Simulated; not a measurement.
# The cost of calculations on CHBSi2

CHBSi2 (SMILES B=C1[Si]#[Si]1) has 5 atoms, and is taken here as neutral and with spin multiplicity 1. A run at the r²SCAN-D4/def2-SVP level (69 basis functions) took 5.4 s, on 1 thread of an Intel Xeon at 2.5 GHz (Skylake/Cascade Lake). Every run below took under ten seconds.

Neighbour distances: Si–Si 2.26 Å, Si–C 1.93 Å, B–C 1.36 Å, B–H 1.16 Å. Single points, computed with an electronic-structure code. Each one ran with 1 thread of an Intel Xeon at 2.5 GHz (Skylake/Cascade Lake).

| Method | Basis | Energy (hartree) | HOMO–LUMO gap (eV) | Wall time | Notes |
| --- | --- | --- | --- | --- | --- |
| r²SCAN-D4 | def2-SVP (69 functions) | −642.07715 | 0.68 | 5.4 s | no search from other starts |
| HF | STO-3G (29 functions) | −633.36053 | – | 0.74 s |  |

No cost ratio is given, since the runs differ in settings. A busy host probably lengthened the run of r²SCAN-D4/def2-SVP.

The r²SCAN-D4/def2-SVP run was launched with `dft run input.yaml --threads 1 --pin off --max-ram 2610MiB --events-out events.jsonl --progress --plain --runs-dir runs`.

Times are wall-clock times, each measured once on a host shared with other jobs, which makes it rough. The times of the program are those of a development build of December 2026. Unless noted, its times include a search for a lower state from other starts. Results belong to these settings; their convergence is not shown here.
